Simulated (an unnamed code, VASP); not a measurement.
Si: results and run times by method

The system is a crystal of composition Si.

Cell: 2 atoms, space group R-3m, edges of 3.936 Å, angles of 58°, 20.57 Å³ per atom. Single points with analysis of states, computed with the unnamed code. Settings: no spin polarisation.

Method  Basis        k mesh    Gap (eV)  Hardware                                                Notes
PBE     PAW, 420 eV  10×10×10  0.41      4 threads, Intel Xeon Platinum 8488C (Sapphire Rapids)
r²SCAN  PAW, 500 eV  10×10×10  0.59      4 threads, Intel Xeon Platinum 8488C (Sapphire Rapids)  also fields on a grid
HSE06   PAW, 420 eV  8×8×8     0.96      4 threads, Arm Neoverse N1

No ratio to PBE is drawn for r²SCAN or HSE06, since the runs differ in hardware or settings.

The cell is the same as above. Single points with forces and stress, run with VASP 6.6.1. Settings: no spin polarisation.

Method  Basis             k mesh    Gap (eV)  Pressure (GPa)  Largest force (eV/Å)  Wall time  Hardware                                               Notes
PBE     PAW (Si), 500 eV  12×12×12  0.41      −0.5            0.002                 44 s       1 MPI rank, Intel Xeon (Emerald Rapids)                also fields on a grid
r²SCAN  PAW (Si), 520 eV  10×10×10  0.60      −2.0            0.029                 4.6 min    1 MPI rank, Intel Xeon Platinum 8259CL (Cascade Lake)
HSE06   PAW (Si), 520 eV  8×8×8     0.97      −2.4            0.027                 43 min     1 MPI rank, Intel Xeon 6975P-C (Granite Rapids)        also fields on a grid

No ratio to PBE is drawn for r²SCAN or HSE06, since the runs differ in hardware and settings. The times of r²SCAN and HSE06 include a first step with PBE, which took 52 s and 11 s. A busy host probably lengthened the run of HSE06.

Starting cell: 3 atoms, space group R-3m, edges of 4.824 Å, angles of 43.7°, 16.18 Å³ per atom. Relaxation of cell and atoms, computed with VASP 6.6.1. Settings: plane waves to 600 eV with PAW (Si); a 15×15×15 k mesh; no spin polarisation. r²SCAN took 50 min with 1 MPI rank on a virtual AMD Turin. Result: relaxed volume 16.17 Å³/atom, no gap.

The time of r²SCAN includes a first step with PBE, which took 3.7 min. A busy host probably lengthened the run of r²SCAN.

The HSE06 (unnamed code) run was launched with:
    dft run input.yaml --threads 4 --pin off --max-ram 8192MiB --backend cpu --events-out ev --progress --plain --runs-dir out

Times are wall-clock times, each measured once on a shared host, where other jobs can slow it. Gaps are read on the k mesh, which can miss the band edges. The results hold for the settings shown, and need not be converged.
